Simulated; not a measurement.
# What PBE and r²SCAN cost for NaO4Cl

The system is a crystal of composition NaO4Cl. A run at the r²SCAN level (6 atoms, 6×6×6 k mesh) finished in 12 s, on 1 thread of an Arm Neoverse V2. Every run below took under five minutes.

Cell: 6 atoms, space group I-42m, edges of 4.886 Å, angles of 117.1°, 117.1° and 95.1°, 14.29 Å³ per atom. Single points with forces and stress, computed with an electronic-structure code. Settings: a 6×6×6 k mesh; no spin polarisation. Each one ran with 1 thread of an Arm Neoverse V2.

| Method | Basis | Gap (eV) | Pressure (GPa) | Largest force (eV/Å) | Wall time | Notes |
| --- | --- | --- | --- | --- | --- | --- |
| PBE | PAW, 420 eV | 5.33 | 0.0 | 0.012 | 92 s | also bands on a path, DOS, Bader charges, populations and fields on a grid |
| r²SCAN | PAW, 500 eV | 6.06 | −4.3 | 0.732 | 12 s |  |

No cost ratio is given, since the runs differ in settings.

The r²SCAN run was launched with `dft run input.yaml --threads 1 --pin off --max-ram 2560MiB --backend cpu --events-out ev --progress --plain --runs-dir out`.

Each time is the wall time of a single run on a host shared with other jobs, which makes it rough. The program was a development build of December 2026, and later builds may differ in speed. Gaps are read on the k mesh, which can miss the band edges. The results hold for the settings shown, and need not be converged.
